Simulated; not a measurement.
# CHGaOZn: results and run times by method

CHGaOZn (SMILES O=[C]1[Zn][GaH]1) has 5 atoms, and is taken here as neutral and with spin multiplicity 1. A run at the r²SCAN-D4/def2-SVP level (96 basis functions) needed 1.5 s, on 2 threads of an AMD EPYC 7R43 (Zen 3).

Neighbour distances include: Zn–Ga 2.88 Å, Ga–C 2.24 Å, Zn–C 2.22 Å, C–O 1.17 Å. Single points, run with an electronic-structure code. Each one ran with 2 threads of an AMD EPYC 7R43 (Zen 3).

| Method | Basis | Energy (hartree) | Wall time | Notes |
| --- | --- | --- | --- | --- |
| r²SCAN-D4 | def2-SVP (96 functions) | −3817.42535 | 1.5 s | no search from other starts |
| HF | STO-3G (47 functions) | −3769.76927 | 3.3 s |  |

No cost ratio is given, since the runs differ in settings.

The r²SCAN-D4/def2-SVP run was launched with `dft run input.yaml --threads 2 --pin off --max-ram 4350MiB --events-out events.jsonl --progress --plain --runs-dir runs`.

Times are wall-clock times, each measured once on a host shared with other jobs, which makes it rough. The times of the program are those of a development build of December 2026. Unless noted, its times include a search for a lower state from other starts. Results belong to these settings; their convergence is not shown here.
